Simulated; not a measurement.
# What LDA and CCSD(T) cost for CH5FN2W

CH5FN2W (SMILES [CH3][W](=[NH])(=[NH])[F]) has 10 atoms, and is taken here as neutral and with spin multiplicity 1. A run at the CCSD(T)/def2-TZVPP level (250 basis functions) took 6.0 min, on 4 threads of an Arm Neoverse V1. Every run below took under ten minutes.

Neighbour distances include: W–F 1.88 Å, W–N 1.74 Å, W–C 2.11 Å, N–H 1.01 Å. Single points, computed with an electronic-structure code. Settings: core potential. Hardware for each run: 4 threads of an Arm Neoverse V1.

| Method | Basis | Energy (hartree) | Correlation energy (hartree) | HOMO–LUMO gap (eV) | Dipole (D) | Wall time | Notes |
| --- | --- | --- | --- | --- | --- | --- | --- |
| LDA | def2-TZVPP (250 functions) | −315.78544 | – | 4.16 | – | 1.4 s |  |
| revPBE-D4 | def2-TZVPP (250 functions) | −317.81497 | – | 4.25 | – | 2.4 s |  |
| B97M-V | def2-TZVPP (250 functions) | −317.73317 | – | 4.71 | – | 12 s |  |
| r²SCAN-D4 | def2-TZVPP (250 functions) | −317.70814 | – | 4.63 | 1.90 | 6.5 s | also forces |
| HSE06-D4 | def2-TZVPP (250 functions) | −317.49261 | – | 5.63 | – | 3.6 s |  |
| PBE0-D4 | def2-TZVPP (250 functions) | −317.50541 | – | 6.41 | – | 3.5 s |  |
| ωB97X-V | def2-TZVPP (250 functions) | −317.65870 | – | 10.91 | – | 10 s |  |
| B2PLYP | def2-TZVPP (250 functions) | −317.50238 | – | – | – | 7.5 s | 4 frozen orbitals |
| MP2 | def2-QZVPP (459 functions) | −317.18889 | −1.48967 | – | – | 24 s | 4 frozen orbitals |
| RPA@PBE | def2-TZVPP (250 functions) | −317.60676 | −1.99990 | – | – | 10 s | 4 frozen orbitals |
| CCSD(T) | def2-TZVPP (250 functions) | −317.08552 | −1.39923 | – | – | 6.0 min | 4 frozen orbitals |

On like hardware and at like settings, B2PLYP/def2-TZVPP took about 5.2 times as long as LDA/def2-TZVPP, RPA@PBE/def2-TZVPP about 6.9 times and CCSD(T)/def2-TZVPP about 250 times. No ratio to LDA/def2-TZVPP is drawn for r²SCAN-D4/def2-TZVPP or MP2/def2-QZVPP, since the runs differ in settings.

The CCSD(T)/def2-TZVPP run was launched with `dft run in.yaml --threads 4 --pin off --events-out ev --progress --plain --max-ram 10444MiB`.

Each time is the wall time of a single run on a shared host, where other jobs can slow it. The times of the program are those of a development build of December 2026. Unless noted, its times include a search for a lower state from other starts. Results belong to these settings; their convergence is not shown here.
